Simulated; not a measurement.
# C3H8FSi at 2 levels of theory: results, times and hardware

C3H8FSi (SMILES CC(F)C[SiH2+]) has 13 atoms, and is taken here with a charge of +1 and with spin multiplicity 1. A run at the r²SCAN-D4/def2-SVP level (114 basis functions) needed 2.2 s, on 2 threads of an Arm Neoverse V1. Every run below took under ten seconds.

Neighbour distances include: Si–C 1.90 Å, C–F 1.44 Å, C–C 1.50 to 1.54 Å, Si–H 1.45 to 1.46 Å. Single points, computed with an electronic-structure code. Each one ran with 2 threads of an Arm Neoverse V1.

| Method | Basis | Energy (hartree) | Wall time | Notes |
| --- | --- | --- | --- | --- |
| r²SCAN-D4 | def2-SVP (114 functions) | −507.76620 | 2.2 s | no search from other starts |
| HF | STO-3G (37 functions) | −500.34001 | 0.18 s |  |

No ratio is drawn from the two times, since the runs differ in settings.

The r²SCAN-D4/def2-SVP run was launched with `dft run input.yaml --threads 2 --pin off --max-ram 4350MiB --events-out events.jsonl --progress --plain --runs-dir runs`.

Each time is the wall time of a single run on a shared host, where other jobs can slow it. The times of the program are those of a development build of December 2026. Unless noted, its times include a search for a lower state from other starts. The results hold for the settings shown, and need not be converged.
